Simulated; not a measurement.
# AlSi2H3 at 2 levels of theory: results, times and hardware

AlSi2H3 (SMILES [AlH2][Si]#[SiH]) has 6 atoms, and is taken here as neutral and with spin multiplicity 1. A run at the r²SCAN-D4/def2-SVP level (69 basis functions) finished in 2.0 s, on 1 thread of an Arm Neoverse V1. Every run below took under ten seconds.

Neighbour distances: Si–Si 2.20 Å, Al–Si 2.40 Å, Si–H 1.51 Å, Al–H 1.59 Å. Single points, computed with an electronic-structure code. Each run used 1 thread of an Arm Neoverse V1.

| Method | Basis | Energy (hartree) | Wall time | Notes |
| --- | --- | --- | --- | --- |
| r²SCAN-D4 | def2-SVP (69 functions) | −822.73912 | 2.0 s | no search from other starts |
| HF | STO-3G (30 functions) | −811.74308 | 0.18 s |  |

No ratio is drawn from the two times, since the runs differ in settings.

The r²SCAN-D4/def2-SVP run was launched with `dft run input.yaml --threads 1 --pin off --max-ram 2610MiB --events-out events.jsonl --progress --plain --runs-dir runs`.

Each time is the wall time of a single run on a shared host, where other jobs can slow it. The times of the program are those of a development build of December 2026. Unless noted, its times include a search for a lower state from other starts. The results hold for the settings shown, and need not be converged.
